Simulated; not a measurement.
# Ru8Al7: results and run times by method

The system is a supercell of composition Ru8Al7. A run at the r²SCAN level (15 atoms, 3×3×3 k mesh) needed 5.8 s, on one NVIDIA H100 GPU and 2 threads of an AMD EPYC 7R13 (Zen 3). Every run below took under ten seconds.

Cell: 15 atoms, edges of 6.007 Å, angles of 90°, 14.45 Å³ per atom. Single points with forces, run with an electronic-structure code. Settings: no spin polarisation. Hardware for each run: one NVIDIA H100 GPU and 2 threads of an AMD EPYC 7R13 (Zen 3).
- PBE (plane waves to 420 eV with PAW (an earlier set); 6×6×6 mesh): 9.1 s; no gap, largest force 0.582 eV/Å
- r²SCAN (plane waves to 500 eV with PAW (an earlier set); 3×3×3 mesh): 5.8 s; no gap, largest force 0.200 eV/Å

No cost ratio is given, since the runs differ in settings.

Times are wall-clock times, each measured once on a host shared with other jobs, which makes it rough. Other jobs may have used the GPU too. The program was a development build of December 2026, and later builds may differ in speed. Results belong to these settings; their convergence is not shown here.
